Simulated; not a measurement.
# How long does CCSD(T) take for MgAlBH4?

MgAlBH4 has 7 atoms, and is taken here as neutral and with spin multiplicity 1. A run at the CCSD(T)/def2-TZVPP level (161 basis functions) needed 16 s, on 2 threads of an Intel Xeon at 2.3 GHz. Every run below took under a minute.

Neighbour distances include: Mg–Al 2.64 Å, Al–B 2.15 Å, Mg–B 2.39 Å, Al–H 1.60 Å. Single points, computed with an electronic-structure code. Settings: def2-TZVPP (161 functions). Hardware for each run: 2 threads of an Intel Xeon at 2.3 GHz.

| Method | Energy (hartree) | Correlation energy (hartree) | HOMO–LUMO gap (eV) | Wall time | Notes |
| --- | --- | --- | --- | --- | --- |
| PBE-D4 | −469.41866 | – | – | 2.1 s |  |
| r²SCAN-D4 | −469.64661 | – | – | 2.8 s |  |
| B3LYP-D4 | −469.78186 | – | – | 2.7 s |  |
| PBE0-D4 | −469.46594 | – | 2.91 | 2.4 s |  |
| ωB97M-V | −469.66081 | – | – | 7.5 s |  |
| CCSD(T) | −468.94885 | −0.47158 | – | 16 s | 7 frozen orbitals |

On like hardware and at like settings, r²SCAN-D4 took about 1.4 times as long as PBE-D4, ωB97M-V about 3.6 times and CCSD(T) about 7.5 times.

The CCSD(T) run was launched with `dft run in.yaml --threads 2 --pin off --events-out ev --progress --plain --max-ram 4352MiB`.

Times are wall-clock times, each measured once on a host shared with other jobs, which makes it rough. The times of the program are those of a development build of December 2026. Unless noted, its times include a search for a lower state from other starts. The results hold for the settings shown, and need not be converged.
